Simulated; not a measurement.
# How long does B3LYP take for SnICl2F?

SnICl2F (SMILES [F][Sn]([Cl])([Cl])[I]) has 5 atoms, and is taken here as neutral and with spin multiplicity 1. A geometry optimisation at the B3LYP-D4/def2-SVPD level (144 basis functions) needed 71 s, on 1 thread of an Arm Neoverse V2. Every run below took under five minutes.

Neighbour distances at the start: Sn–I 2.67 Å, Sn–Cl 2.35 Å, Sn–F 1.96 Å. Geometry optimisations, run with an electronic-structure code. Settings: def2-SVPD (144 functions); core potential. Each one ran with 1 thread of an Arm Neoverse V2.

| Method | Energy (hartree) | Dipole (D) | Wall time |
| --- | --- | --- | --- |
| PBE-D4 | −1531.58168 | 2.40 | 30 s |
| B3LYP-D4 | −1532.25806 | 2.47 | 71 s |

No ratio is drawn from the two times, because of possibly different numbers of steps.

The B3LYP-D4 run was launched with `dft run input.yaml --threads 1 --pin off --max-ram 2560MiB --backend cpu --events-out ev --progress --plain --runs-dir out`.

Each time is the wall time of a single run on a host shared with other jobs, which makes it rough. The times of the program are those of a development build of December 2026. Unless noted, its times include a search for a lower state from other starts. The results hold for the settings shown, and need not be converged.
